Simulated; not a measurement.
# SiAsH at 12 levels of theory: results, times and hardware

SiAsH has 3 atoms, and is taken here with a charge of +1 and with spin multiplicity 4, which need not be its ground state. A run at the CCSDTQ/cc-pVDZ level (50 basis functions) needed 29 s, on one NVIDIA H100 GPU and 2 threads of an AMD EPYC 7R13 (Zen 3). Every run below took under a minute.

Neighbour distances: Si–As 2.20 Å, Si–H 1.51 Å. Single points, run with an electronic-structure code. Settings: unrestricted.

| Method | Basis | Energy (hartree) | Correlation energy (hartree) | Wall time | Hardware | Notes |
| --- | --- | --- | --- | --- | --- | --- |
| LDA | cc-pVDZ (50 functions) | −2521.05832 | – | 1.1 s | 1 thread, AMD EPYC 7R13 (Zen 3) |  |
| PBE | cc-pVDZ (50 functions) | −2525.04599 | – | 1.9 s | 1 thread, AMD EPYC 7R13 (Zen 3) |  |
| r²SCAN | cc-pVDZ (50 functions) | −2525.49041 | – | 4.5 s | 1 thread, AMD EPYC 7R13 (Zen 3) |  |
| HF | cc-pVDZ (50 functions) | −2523.34512 | – | 0.69 s | 1 thread, AMD EPYC 7R13 (Zen 3) |  |
| B3LYP | cc-pVDZ (50 functions) | −2525.58979 | – | 1.7 s | 1 thread, AMD EPYC 7R13 (Zen 3) |  |
| PBE0 | cc-pVDZ (50 functions) | −2525.13773 | – | 1.8 s | 1 thread, AMD EPYC 7R13 (Zen 3) |  |
| ωB97M-V | cc-pVDZ (50 functions) | −2525.38548 | – | 6.5 s | 1 thread, AMD EPYC 7R13 (Zen 3) |  |
| B2PLYP | cc-pVDZ (50 functions) | −2524.98653 | – | 1.6 s | 1 thread, AMD EPYC 7R13 (Zen 3) | 19 frozen orbitals |
| RPA@PBE | cc-pVDZ (50 functions) | −2523.58707 | −0.26801 | 2.9 s | 1 thread, AMD EPYC 7R13 (Zen 3) | 19 frozen orbitals |
| CCSD(T) | cc-pVDZ (50 functions) | −2523.50545 | −0.16033 | 3.6 s | 1 thread, AMD EPYC 7R13 (Zen 3) | 19 frozen orbitals |
| CCSD(T) | cc-pVTZ (91 functions) | −2523.62622 | −0.19571 | 8.5 s | 1 thread, AMD EPYC 7R13 (Zen 3) | 19 frozen orbitals |
| CCSDT(Q) | cc-pVDZ (50 functions) | −2523.50710 | −0.16198 | 10 s | 1 thread, AMD EPYC 7R13 (Zen 3) | 19 frozen orbitals |
| CCSDTQ | cc-pVDZ (50 functions) | −2523.50711 | −0.16198 | 29 s | 1 × NVIDIA H100 + 2 threads, AMD EPYC 7R13 (Zen 3) | 19 frozen orbitals |

No ratio to PBE/cc-pVDZ is drawn for the higher levels, because of different hardware or settings or searches for a lower state. CCSDTQ/cc-pVDZ lies 1.66 millihartree below CCSD(T)/cc-pVDZ.

The CCSDTQ/cc-pVDZ run was launched with `dft run in.yaml --threads 2 --pin off --events-out ev --progress --plain --max-ram 24576MiB --backend cuda --devices 0, --max-vram 18GiB`.

Each time is the wall time of a single run on a shared host, where other jobs can slow it. Other jobs may have used the GPU too. The times of the program are those of a development build of December 2026. Unless noted, its times include a search for a lower state from other starts. The results hold for the settings shown, and need not be converged.
